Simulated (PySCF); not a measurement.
# The cost of calculations on C2H5N3Si

C2H5N3Si (SMILES [SiH3]c1cnn[nH]1) has 11 atoms, and is taken here as neutral and with spin multiplicity 1. An NMR calculation at the PBE0/pcSseg-1 level (134 basis functions) took 10 s in PySCF, on 1 thread of an Arm Neoverse V1. Every run below took under a minute.

Neighbour distances include: Si–C 1.87 Å, N–N 1.28 to 1.33 Å, C–N 1.34 to 1.36 Å, C–C 1.39 Å. NMR calculations with field gradients, computed with PySCF 2.14.0 (with in-house routines). Settings: density fitting. Hardware for each run: 1 thread of an Arm Neoverse V1.
- KT2 (def2-TZVP, 222 functions): 35 s; mean C shielding 67.9 ppm, mean H shielding 25.15 ppm, HOMO–LUMO gap 5.01 eV
- CAM-B3LYP (pcSseg-1, 134 functions; continuum solvent, benzene): 14 s; mean C shielding 43.4 ppm, mean H shielding 25.14 ppm, HOMO–LUMO gap 9.65 eV
- PBE0 (pcSseg-1, 134 functions): 10 s; mean C shielding 50.8 ppm, mean H shielding 25.11 ppm, HOMO–LUMO gap 7.19 eV

No ratio to KT2/def2-TZVP is drawn for CAM-B3LYP/pcSseg-1 or PBE0/pcSseg-1, since the runs differ in settings.

Each time is the wall time of a single run on a shared host, where other jobs can slow it. Results belong to these settings; their convergence is not shown here.
